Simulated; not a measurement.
# C4H6Cl2O: results and run times by method

C4H6Cl2O (SMILES COC(=CCl)CCl) has 13 atoms, and is taken here as neutral and with spin multiplicity 1. A run at the r²SCAN-D4/def2-SVP level (136 basis functions) needed 1.8 s, on 4 threads of an Arm Neoverse V1. Every run below took under ten seconds.

Neighbour distances: C–Cl 1.72 to 1.79 Å, C–O 1.36 to 1.41 Å, C–C 1.33 to 1.50 Å, C–H 1.08 to 1.09 Å. Single points, computed with an electronic-structure code. Each run used 4 threads of an Arm Neoverse V1.
- r²SCAN-D4 (def2-SVP, 136 functions; no search from other starts): 1.8 s; energy −1150.97254 hartree
- HF (STO-3G, 49 functions): 0.18 s; energy −1136.07460 hartree

No cost ratio is given, since the runs differ in settings.

The r²SCAN-D4/def2-SVP run was launched with `dft run input.yaml --threads 4 --pin off --max-ram 7830MiB --events-out events.jsonl --progress --plain --runs-dir runs`.

Times are wall-clock times, each measured once on a shared host, where other jobs can slow it. The program was a development build of December 2026, and later builds may differ in speed. Unless noted, its times include a search for a lower state from other starts. The results hold for the settings shown, and need not be converged.
